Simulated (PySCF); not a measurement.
# The cost of calculations on C2H7F3SSi2

C2H7F3SSi2 (SMILES F[SiH2]C(F)(F)C[SiH2]S) has 15 atoms, and is taken here as neutral and with spin multiplicity 1. A run at the PBE0/def2-SVP level (159 basis functions) took 19 s in PySCF, on 1 thread of an Arm Neoverse N1.

Neighbour distances include: Si–S 2.15 Å, Si–F 1.61 Å, Si–C 1.90 to 1.94 Å, C–F 1.38 Å. NMR calculation with field gradients, computed with PySCF 2.14.0 (with in-house routines). Settings: pcSseg-1 (192 functions); density fitting; continuum solvent, tetrahydrofuran. B97-2 took 55 s on 1 thread of an Arm Neoverse N1. Result: mean C shielding 107.1 ppm, mean H shielding 28.26 ppm, HOMO–LUMO gap 7.11 eV.

The geometry is the same as above. Single point, computed with PySCF 2.14.0 (with in-house routines). Settings: def2-SVP (159 functions); density fitting; continuum solvent, tetrahydrofuran. PBE0 took 19 s on 1 thread of an Arm Neoverse N1. Result: energy −1355.85228 hartree, HOMO–LUMO gap 7.41 eV, dipole 1.37 D.

Each time is the wall time of a single run on a host shared with other jobs, which makes it rough. The results hold for the settings shown, and need not be converged.
